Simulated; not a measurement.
# The cost of calculations on LiZr2N3

The system is a crystal of composition LiZr2N3. A relaxation of cell and atoms at the r²SCAN+rVV10 level (6 atoms, 8×8×8 k mesh) needed 1.9 min, on 2 threads of an Arm Neoverse V2. Every run below took under five minutes.

Starting cell: 6 atoms, space group Immm, edges of 5.608 Å, angles of 146.6°, 134.4° and 57.7°, 11.48 Å³ per atom. Relaxation of cell and atoms, computed with an electronic-structure code. Further output: fields on a grid. Settings: plane waves to 500 eV with PAW; an 8×8×8 k mesh; no spin polarisation. r²SCAN+rVV10 took 1.9 min on 2 threads of an Arm Neoverse V2. Result: relaxed volume 11.64 Å³/atom, gap 0.99 eV.

Another cell: 6 atoms, space group Immm, edges of 5.662 Å, angles of 146.6°, 134.5° and 57.6°, 11.79 Å³ per atom. Single point with analysis of states, computed with an electronic-structure code. Settings: plane waves to 420 eV with PAW; a 10×10×10 k mesh; no spin polarisation; started from an earlier run. PBE took 11 s on 1 thread of an Intel Xeon Platinum 8488C (Sapphire Rapids). Result: gap 0.70 eV.

The r²SCAN+rVV10 run was launched with `dft run input.yaml --threads 2 --pin off --max-ram 2211MiB --backend cpu --events-out ev --progress --plain --runs-dir out`.

Times are wall-clock times, each measured once on a host shared with other jobs, which makes it rough. The program was a development build of December 2026, and later builds may differ in speed. Gaps are read on the k mesh, which can miss the band edges. The results hold for the settings shown, and need not be converged.
